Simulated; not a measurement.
# The cost of calculations on NaAs

NaAs has 2 atoms, and is taken here as neutral and with spin multiplicity 1. A run at the full CI/cc-pVDZ level (45 basis functions) took 17 s, on 1 thread of an AMD EPYC 7B13 (Zen 3). Every run below took under a minute.

Neighbour distances: Na–As 2.97 Å. The geometry need not be a minimum. Single points, run with an electronic-structure code. Each one ran with 1 thread of an AMD EPYC 7B13 (Zen 3).

| Method | Basis | Energy (hartree) | Correlation energy (hartree) | Wall time | Notes |
| --- | --- | --- | --- | --- | --- |
| PBE | cc-pVDZ (45 functions) | −2397.63687 | – | 10 s | unrestricted |
| B97M-V | cc-pVDZ (45 functions) | −2397.62940 | – | 46 s | unrestricted |
| r²SCAN | cc-pVDZ (45 functions) | −2398.04948 | – | 23 s | unrestricted |
| HF | cc-pVDZ (45 functions) | −2396.00748 | – | 3.8 s | unrestricted |
| B3LYP | cc-pVDZ (45 functions) | −2398.14820 | – | 13 s | unrestricted |
| PBE0 | cc-pVDZ (45 functions) | −2397.71711 | – | 9.5 s | unrestricted |
| ωB97M-V | cc-pVDZ (45 functions) | −2397.95231 | – | 22 s | unrestricted |
| B2PLYP | cc-pVDZ (45 functions) | −2397.55262 | – | 7.5 s | 19 frozen orbitals; unrestricted |
| MP2 | cc-pVDZ (45 functions) | −2396.10475 | −0.09727 | 4.8 s | no frozen orbitals; unrestricted |
| RPA@PBE | cc-pVDZ (45 functions) | −2396.14820 | −0.15920 | 14 s | 19 frozen orbitals; unrestricted |
| MRCISD+Q(2,2) | cc-pVDZ (45 functions) | −2396.07987 | – | 6.5 s | frozen core |
| CCSD(T) | cc-pVDZ (45 functions) | −2396.07297 | −0.11418 | 2.2 s | 19 frozen orbitals |
| CCSD(T) | def2-TZVP (80 functions) | −2396.42126 | −0.43236 | 15 s | 10 frozen orbitals |
| CCSDT(Q) | cc-pVDZ (45 functions) | −2396.07973 | −0.12094 | 4.4 s | 19 frozen orbitals |
| full CI | cc-pVDZ (45 functions) | −2396.07951 | – | 17 s | 19 frozen orbitals |

On like hardware and at like settings, CCSD(T)/cc-pVDZ took about 0.34 times as long as MRCISD+Q(2,2)/cc-pVDZ, CCSDT(Q)/cc-pVDZ about 0.68 times and full CI/cc-pVDZ about 2.6 times. A ratio under one can come from fewer iterations or a quieter host. No ratio to MRCISD+Q(2,2)/cc-pVDZ is drawn for CCSD(T)/def2-TZVP, since the runs differ in settings. ⟨S²⟩ of the unrestricted determinant reaches 1.02, against 0.00 for a pure spin state. CCSDT(Q)/cc-pVDZ lies 6.76 millihartree below CCSD(T)/cc-pVDZ.

The full CI/cc-pVDZ run was launched with `dft run in.yaml --threads 1 --pin off --events-out ev --progress --plain --max-ram 2393MiB`.

Times are wall-clock times, each measured once on a host shared with other jobs, which makes it rough. The times of the program are those of a development build of December 2026. Unless noted, its times include a search for a lower state from other starts. Results belong to these settings; their convergence is not shown here.
